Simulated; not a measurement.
# Timings for C2H9FSi: PBE, CCSD(T) and more

C2H9FSi has 13 atoms, and is taken here as neutral and with spin multiplicity 1. A run at the CCSD(T)/def2-TZVPP level (261 basis functions) took 3.9 min, on 4 threads of an Arm Neoverse N1. Every run below took under five minutes.

Neighbour distances include: Si–F 1.61 Å, Si–C 1.86 Å, Si–H 1.49 Å, C–H 1.09 Å. No bond of normal length joins C2H7FSi and H2, which come within 2.66 Å. The geometry need not be a minimum. Single points, run with an electronic-structure code. Each one ran with 4 threads of an Arm Neoverse N1.

| Method | Basis | Energy (hartree) | Correlation energy (hartree) | HOMO–LUMO gap (eV) | Wall time | Notes |
| --- | --- | --- | --- | --- | --- | --- |
| BLYP-D4 | def2-TZVPP (261 functions) | −471.05725 | – | – | 2.8 s |  |
| PBE-D4 | def2-TZVPP (261 functions) | −470.74279 | – | – | 2.8 s |  |
| B97M-V | def2-TZVPP (261 functions) | −471.00512 | – | – | 15 s |  |
| r²SCAN-D4 | def2-TZVPP (261 functions) | −470.99314 | – | – | 6.0 s |  |
| HF | STO-3G (33 functions) | −463.70029 | – | – | 0.15 s |  |
| B3LYP-D4 | def2-TZVPP (261 functions) | −471.16040 | – | – | 3.9 s |  |
| PBE0-D4 | def2-TZVPP (261 functions) | −470.79281 | – | 9.89 | 4.2 s |  |
| ωB97M-V | def2-TZVPP (261 functions) | −470.99996 | – | – | 13 s |  |
| B2PLYP | def2-TZVPP (261 functions) | −470.85614 | – | – | 8.0 s | 8 frozen orbitals |
| MP2 | def2-QZVPP (511 functions) | −470.34025 | −0.82385 | – | 35 s | 8 frozen orbitals |
| RPA@PBE | def2-TZVPP (261 functions) | −470.74751 | −1.29722 | – | 8.0 s | 8 frozen orbitals |
| CCSD(T) | def2-TZVPP (261 functions) | −470.33808 | −0.84027 | – | 3.9 min | 8 frozen orbitals |

At the same numerical settings on the same kind of machine, B2PLYP/def2-TZVPP took about 2.9 times as long as PBE-D4/def2-TZVPP, RPA@PBE/def2-TZVPP about 2.9 times and CCSD(T)/def2-TZVPP about 84 times. No ratio to PBE-D4/def2-TZVPP is drawn for MP2/def2-QZVPP, since the runs differ in settings.

The CCSD(T)/def2-TZVPP run was launched with `dft run in.yaml --threads 4 --pin off --events-out ev --progress --plain --max-ram 9574MiB`.

Each time is the wall time of a single run on a shared host, where other jobs can slow it. The program was a development build of December 2026, and later builds may differ in speed. Unless noted, its times include a search for a lower state from other starts. The results hold for the settings shown, and need not be converged.
